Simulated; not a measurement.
# What PBE and PBE0 cost for VNHCl3

VNHCl3 has 6 atoms, and is taken here with a charge of −1 and with spin multiplicity 2. A run at the PBE0-D4/def2-TZVPD level (232 basis functions) finished in 41 s, on 2 threads of an Arm Neoverse V2, building on an earlier run.

Neighbour distances: V–Cl 2.16 Å, V–N 1.60 Å, N–H 1.03 Å. Single points, run with an electronic-structure code. Settings: def2-TZVPD (232 functions); unrestricted; no search from other starts; started from an earlier run. Each run used 2 threads of an Arm Neoverse V2.
- PBE-D4: 19 s; energy −2379.46918 hartree
- r²SCAN-D4: 71 s; energy −2380.16203 hartree
- PBE0-D4: 41 s; energy −2379.56430 hartree

No ratio to PBE-D4 is drawn for r²SCAN-D4 or PBE0-D4, because of a start from an earlier run. The highest filled level lies above zero in at least one run, where the extra charge is then held only by the finite basis.

The PBE0-D4 run was launched with `dft run in.yaml --threads 2 --pin off --events-out ev --progress --plain --max-ram 4352MiB`.

Times are wall-clock times, each measured once on a host shared with other jobs, which makes it rough. The program was a development build of December 2026, and later builds may differ in speed. Results belong to these settings; their convergence is not shown here.
